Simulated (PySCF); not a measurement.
# Timings for C7H7: PBE, LC-ωPBE and more

C7H7 has 14 atoms, and is taken here with a charge of +1 and with spin multiplicity 3, which need not be its ground state. A run at the LC-ωPBE/cc-pVTZ level (308 basis functions) finished in 74 s in PySCF, on 1 thread of an Arm Neoverse V1.

Neighbour distances: C–C 1.38 to 1.42 Å, C–H 1.09 Å. Single points, run with PySCF 2.14.0 (with in-house routines). Settings: unrestricted; density fitting. Each one ran with 1 thread of an Arm Neoverse V1.

| Method | Basis | Energy (hartree) | Wall time |
| --- | --- | --- | --- |
| PBE-D3(BJ) | ma-def2-TZVP (287 functions) | −270.32572 | 58 s |
| LC-ωPBE | cc-pVTZ (308 functions) | −270.45748 | 74 s |
| ωB97X-D3(BJ) | ma-def2-TZVP (287 functions) | −270.80116 | 57 s |

No ratio to PBE-D3(BJ)/ma-def2-TZVP is drawn for LC-ωPBE/cc-pVTZ or ωB97X-D3(BJ)/ma-def2-TZVP, because of different settings or possibly different loads on the hosts.

Each time is the wall time of a single run on a host shared with other jobs, which makes it rough. The results hold for the settings shown, and need not be converged.
